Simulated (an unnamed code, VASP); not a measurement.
# The cost of calculations on B2BiP

The system is a crystal of composition B2BiP. A run at the HSE06 level (4 atoms, 4×4×2 k mesh) needed 9.3 s in the unnamed code, on 4 threads of an Arm Neoverse V2.

Cell: 4 atoms, space group P-4m2, edges of 3.501, 3.501 and 5.085 Å, angles of 90°, 15.58 Å³ per atom. Single points with forces and stress, computed with the unnamed code. Settings: no spin polarisation.
- PBE (plane waves to 420 eV with PAW; 8×8×6 mesh; also bands on a path): 4.6 s on 2 threads of an Intel Xeon Platinum 8375C (Ice Lake); no gap, pressure 1.4 GPa, largest force 0.084 eV/Å
- r²SCAN (plane waves to 500 eV with PAW; 6×6×4 mesh): 2.7 s on 4 threads of an Arm Neoverse V2; no gap, pressure 0.0 GPa, largest force 0.001 eV/Å
- HSE06 (plane waves to 420 eV with PAW; 4×4×2 mesh; also fields on a grid): 9.3 s on 4 threads of an Arm Neoverse V2; gap 0.27 eV, pressure −1.7 GPa, largest force 0.122 eV/Å

No ratio to PBE is drawn for r²SCAN or HSE06, since the runs differ in hardware and settings.

Starting cell: 4 atoms, space group P-4m2, edges of 3.514, 3.514 and 5.103 Å, angles of 90°, 15.75 Å³ per atom. Relaxation of cell and atoms, run with VASP 6.6.1. Settings: plane waves to 550 eV with PAW (B, Bi_d, P); a 6×6×4 k mesh; no spin polarisation; r²SCAN. Result: relaxed volume 15.56 Å³/atom, no gap.

r²SCAN includes a first relaxation with PBE.

The HSE06 run was launched with `dft run input.yaml --threads 4 --pin off --max-ram 3686MiB --backend cpu --events-out ev --progress --plain --runs-dir out`.

Each time is the wall time of a single run on a host shared with other jobs, which makes it rough. The unnamed code was a development build of December 2026, and later builds may differ in speed. Gaps are read on the k mesh, which can miss the band edges. Results belong to these settings; their convergence is not shown here.
